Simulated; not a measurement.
# C4H4BF3O at 3 levels of theory: results, times and hardware

C4H4BF3O (SMILES CC(=O)C=C(F)B(F)F) has 13 atoms, and is taken here as neutral and with spin multiplicity 1. A run at the CCSD(T)/def2-SVP level (146 basis functions) took 62 s, on 4 threads of an Arm Neoverse V1.

Neighbour distances include: C–F 1.35 Å, C–O 1.21 Å, B–F 1.32 Å, C–C 1.34 to 1.51 Å. Single points, run with an electronic-structure code. Each run used 4 threads of an Arm Neoverse V1.

| Method | Basis | Energy (hartree) | Correlation energy (hartree) | Wall time | Notes |
| --- | --- | --- | --- | --- | --- |
| MP2 | def2-TZVPP (335 functions) | −553.69301 | −1.69245 | 16 s | 9 frozen orbitals |
| CCSD(T) | def2-SVP (146 functions) | −552.74383 | −1.41115 | 62 s | 9 frozen orbitals |

No cost ratio is given, since the runs differ in settings.

Another geometry was used too. Neighbour distances include: C–F 1.36 Å, C–O 1.20 Å, B–F 1.31 to 1.32 Å, C–C 1.33 to 1.50 Å. Single point, computed with an electronic-structure code. Settings: def2-SVP (146 functions); no search from other starts. r²SCAN-D4 took 2.2 s on 4 threads of an Arm Neoverse V1. Result: energy −553.83992 hartree.

The CCSD(T)/def2-SVP run was launched with `dft run input.yaml --threads 4 --pin off --max-ram 7830MiB --events-out events.jsonl --progress --plain --runs-dir runs`.

Times are wall-clock times, each measured once on a host shared with other jobs, which makes it rough. The program was a development build of December 2026, and later builds may differ in speed. Unless noted, its times include a search for a lower state from other starts. Results belong to these settings; their convergence is not shown here.
